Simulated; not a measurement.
# The cost of calculations on Li2Br2

Li2Br2 has 4 atoms, and is taken here with a charge of +1 and with spin multiplicity 2. A run at the CCSD(T)/def2-TZVPP level (134 basis functions) finished in 86 s, on 4 threads of an Arm Neoverse V1, building on an earlier run. Every run below took under five minutes.

Neighbour distances: Br–Br 2.93 Å, Li–Br 2.48 Å. Single points, computed with an electronic-structure code. Settings: unrestricted; no search from other starts; started from an earlier run. Hardware for each run: 4 threads of an Arm Neoverse V1.

| Method | Basis | Energy (hartree) | Correlation energy (hartree) | Wall time | Notes |
| --- | --- | --- | --- | --- | --- |
| LDA | def2-TZVP (124 functions) | −5155.86034 | – | 2.0 s |  |
| PBE-D4 | def2-TZVP (124 functions) | −5162.43752 | – | 2.3 s |  |
| r²SCAN-D4 | def2-TZVP (124 functions) | −5163.21958 | – | 6.5 s | also forces |
| B3LYP-D4 | def2-TZVP (124 functions) | −5163.33049 | – | 6.5 s |  |
| r²SCAN0-D4 | def2-TZVP (124 functions) | −5163.21463 | – | 7.5 s |  |
| ωB97X-V | def2-TZVP (124 functions) | −5162.76851 | – | 9.5 s |  |
| B2PLYP | def2-TZVP (124 functions) | −5162.47532 | – | 5.5 s | 18 frozen orbitals |
| MP2 | def2-TZVP (124 functions) | −5160.27324 | −0.61313 | 3.8 s | 18 frozen orbitals |
| RPA@PBE | def2-TZVP (124 functions) | −5160.58653 | −0.96133 | 3.5 s | 18 frozen orbitals |
| CCSD(T) | def2-TZVPP (134 functions) | −5160.31694 | −0.65577 | 86 s | 18 frozen orbitals |

No ratio to PBE-D4/def2-TZVP is drawn for the higher levels, because of different settings or a start from an earlier run.

The CCSD(T)/def2-TZVPP run was launched with `dft run in.yaml --threads 4 --pin off --events-out ev --progress --plain --max-ram 3916MiB`.

Each time is the wall time of a single run on a shared host, where other jobs can slow it. The times of the program are those of a development build of December 2026. Results belong to these settings; their convergence is not shown here.
